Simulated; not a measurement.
# How long does CCSD(T) take for C3H4BrNOSi?

C3H4BrNOSi (SMILES [SiH3]c1nc(Br)co1) has 11 atoms, and is taken here as neutral and with spin multiplicity 1. A run at the CCSD(T)/def2-SVP level (140 basis functions) finished in 16 s, on 2 threads of an Intel Xeon 6975P-C (Granite Rapids).

Neighbour distances include: C–Br 1.88 Å, Si–C 1.89 Å, C–O 1.36 to 1.38 Å, C–N 1.31 to 1.37 Å. Single points, run with an electronic-structure code. Hardware for each run: 2 threads of an Intel Xeon 6975P-C (Granite Rapids).
- MP2 (def2-TZVPP, 301 functions; 19 frozen orbitals): 11 s; energy −3107.95512 hartree, correlation energy −1.29840 hartree
- CCSD(T) (def2-SVP, 140 functions; 19 frozen orbitals): 16 s; energy −3107.08915 hartree, correlation energy −1.13504 hartree

No ratio is drawn from the two times, since the runs differ in settings.

Another geometry was used too. Neighbour distances include: C–Br 1.86 Å, Si–C 1.88 Å, C–O 1.34 to 1.35 Å, C–N 1.30 to 1.36 Å. Single point, computed with an electronic-structure code. Settings: def2-SVP (140 functions); no search from other starts. r²SCAN-D4 took 1.8 s on 2 threads of an Intel Xeon 6975P-C (Granite Rapids). Result: energy −3109.56614 hartree, HOMO–LUMO gap 4.64 eV.

The CCSD(T)/def2-SVP run was launched with `dft run input.yaml --threads 2 --pin off --max-ram 5220MiB --events-out events.jsonl --progress --plain --runs-dir runs`.

Each time is the wall time of a single run on a host shared with other jobs, which makes it rough. The program was a development build of December 2026, and later builds may differ in speed. Unless noted, its times include a search for a lower state from other starts. The results hold for the settings shown, and need not be converged.
